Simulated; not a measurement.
# Timings for C2H9OSbSi: LDA, CCSD(T) and more

C2H9OSbSi (SMILES C[O][Sb]([CH3])[SiH3]) has 14 atoms, and is taken here as neutral and with spin multiplicity 1. A run at the CCSD(T)/def2-SVP level (131 basis functions) finished in 16 s, on 4 threads of an Intel Xeon Platinum 8259CL (Cascade Lake). Every run below took under a minute.

Neighbour distances include: Si–Sb 2.59 Å, Sb–O 1.99 Å, C–Sb 2.15 Å, C–O 1.40 Å. Single points, computed with an electronic-structure code. Settings: core potential. Each one ran with 4 threads of an Intel Xeon Platinum 8259CL (Cascade Lake).

| Method | Basis | Energy (hartree) | Correlation energy (hartree) | HOMO–LUMO gap (eV) | Dipole (D) | Wall time | Notes |
| --- | --- | --- | --- | --- | --- | --- | --- |
| LDA | def2-TZVPP (311 functions) | −683.81061 | – | 3.49 | – | 2.4 s |  |
| BLYP-D4 | def2-TZVPP (311 functions) | −686.57445 | – | 3.59 | – | 3.3 s |  |
| B97M-V | def2-TZVPP (311 functions) | −686.57096 | – | 4.02 | – | 13 s |  |
| r²SCAN-D4 | def2-TZVPP (311 functions) | −686.64842 | – | 4.01 | 0.89 | 7.0 s | also forces |
| BHLYP-D4 | def2-TZVPP (311 functions) | −686.52305 | – | 7.27 | – | 5.5 s |  |
| HSE06-D4 | def2-TZVPP (311 functions) | −686.35946 | – | 4.73 | – | 6.0 s |  |
| PBE0-D4 | def2-TZVPP (311 functions) | −686.37729 | – | 5.48 | – | 6.0 s |  |
| PBE-QIDH | def2-TZVPP (311 functions) | −686.06096 | – | – | – | 12 s | 12 frozen orbitals |
| MP2 | def2-TZVPP (311 functions) | −685.17404 | −1.07740 | – | – | 8.0 s | 12 frozen orbitals |
| RPA@PBE | def2-TZVPP (311 functions) | −685.75306 | −1.72850 | – | – | 11 s | 12 frozen orbitals |
| CCSD(T) | def2-SVP (131 functions) | −684.58306 | −0.78784 | – | – | 16 s | 12 frozen orbitals |

With matching settings and hardware, PBE-QIDH/def2-TZVPP took about 4.8 times as long as LDA/def2-TZVPP, MP2/def2-TZVPP about 3.3 times and RPA@PBE/def2-TZVPP about 4.4 times. No ratio to LDA/def2-TZVPP is drawn for r²SCAN-D4/def2-TZVPP or CCSD(T)/def2-SVP, since the runs differ in settings.

The CCSD(T)/def2-SVP run was launched with `dft run in.yaml --threads 4 --pin off --events-out ev --progress --plain --max-ram 11315MiB`.

Times are wall-clock times, each measured once on a host shared with other jobs, which makes it rough. The program was a development build of December 2026, and later builds may differ in speed. Unless noted, its times include a search for a lower state from other starts. The results hold for the settings shown, and need not be converged.
